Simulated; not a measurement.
# GaN2H9: results and run times by method

GaN2H9 has 12 atoms, and is taken here as neutral and with spin multiplicity 1. A run at the CCSD(T)/def2-TZVPP level (236 basis functions) finished in 9.1 min, on 2 threads of an Arm Neoverse V1, building on an earlier run. Every run below took under ten minutes.

Neighbour distances: Ga–N 2.35 Å, Ga–H 1.60 Å, N–H 1.03 Å. Single points, run with an electronic-structure code. Settings: no search from other starts. Each run used 2 threads of an Arm Neoverse V1.

| Method | Basis | Energy (hartree) | Correlation energy (hartree) | HOMO–LUMO gap (eV) | Wall time | Notes |
| --- | --- | --- | --- | --- | --- | --- |
| BLYP-D4 | def2-TZVP (164 functions) | −2039.84934 | – | 5.19 | 2.1 s | started from an earlier run |
| PBE-D4 | def2-TZVP (164 functions) | −2039.38537 | – | 5.32 | 2.2 s | started from an earlier run |
| r²SCAN-D4 | def2-TZVP (164 functions) | −2039.74851 | – | 6.34 | 4.1 s | started from an earlier run |
| HF | 6-31G (63 functions) | −2037.00287 | – | 13.39 | 0.55 s |  |
| BHLYP-D4 | def2-TZVP (164 functions) | −2039.73173 | – | 9.17 | 2.9 s | started from an earlier run |
| PBE0-D4 | def2-TZVP (164 functions) | −2039.43928 | – | 7.38 | 2.9 s | started from an earlier run |
| ωB97M-V | def2-TZVP (164 functions) | −2039.64653 | – | 11.09 | 10 s | started from an earlier run |
| B2PLYP | def2-TZVP (164 functions) | −2039.35235 | – | – | 4.4 s | 11 frozen orbitals; started from an earlier run |
| MP2 | def2-TZVP (164 functions) | −2038.13539 | −0.70140 | – | 2.3 s | 11 frozen orbitals; started from an earlier run |
| RPA@PBE | def2-TZVP (164 functions) | −2038.53617 | −1.15503 | – | 4.6 s | 11 frozen orbitals; started from an earlier run |
| CCSD(T) | def2-TZVPP (236 functions) | −2038.23009 | −0.79086 | – | 9.1 min | 11 frozen orbitals; started from an earlier run |

No ratio to PBE-D4/def2-TZVP is drawn for the higher levels, because of different settings or a start from an earlier run.

The CCSD(T)/def2-TZVPP run was launched with `dft run in.yaml --threads 2 --pin off --events-out ev --progress --plain --max-ram 4352MiB`.

Each time is the wall time of a single run on a shared host, where other jobs can slow it. The program was a development build of December 2026, and later builds may differ in speed. Results belong to these settings; their convergence is not shown here.
